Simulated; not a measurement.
# Cu4S4 at 8 levels of theory: results, times and hardware

Cu4S4 has 8 atoms, and is taken here as neutral and with spin multiplicity 1. A run at the RPA@PBE/def2-TZVP level (328 basis functions) took 32 s, on 4 threads of an Arm Neoverse V2, building on an earlier run.

Neighbour distances: Cu–Cu 2.48 to 2.74 Å, Cu–S 2.17 to 2.68 Å, S–S 2.20 Å. Single points, run with an electronic-structure code. Settings: no search from other starts. Each run used 4 threads of an Arm Neoverse V2.

| Method | Basis | Energy (hartree) | Correlation energy (hartree) | HOMO–LUMO gap (eV) | Dipole (D) | Wall time | Notes |
| --- | --- | --- | --- | --- | --- | --- | --- |
| LDA | def2-TZVP (328 functions) | −8138.79703 | – | 0.43 | – | 7.0 s | started from an earlier run |
| PBE-D4 | def2-TZVP (328 functions) | −8153.61451 | – | 0.44 | – | 12 s | started from an earlier run |
| r²SCAN-D4 | def2-TZVP (328 functions) | −8155.08537 | – | 0.50 | 1.23 | 38 s | started from an earlier run; also forces |
| HF | 6-31G (160 functions) | −8144.57973 | – | 5.65 | – | 7.0 s |  |
| B3LYP-D4 | 6-31G (160 functions) | −8153.99719 | – | 1.56 | – | 13 s |  |
| PBE0-D4 | def2-TZVP (328 functions) | −8153.66640 | – | 1.76 | – | 39 s | started from an earlier run |
| PBE-QIDH | def2-TZVP (328 functions) | −8152.16698 | – | – | – | 56 s | 56 frozen orbitals; started from an earlier run |
| RPA@PBE | def2-TZVP (328 functions) | −8149.12768 | −3.42476 | – | – | 32 s | 56 frozen orbitals; started from an earlier run |

At the same numerical settings on the same kind of machine, B3LYP-D4/6-31G took about 1.9 times as long as HF/6-31G. No ratio to HF/6-31G is drawn for PBE0-D4/def2-TZVP, PBE-QIDH/def2-TZVP or RPA@PBE/def2-TZVP, since the runs differ in settings.

The RPA@PBE/def2-TZVP run was launched with `dft run in.yaml --threads 4 --pin off --events-out ev --progress --plain --max-ram 4787MiB`.

Times are wall-clock times, each measured once on a host shared with other jobs, which makes it rough. The times of the program are those of a development build of December 2026. The results hold for the settings shown, and need not be converged.
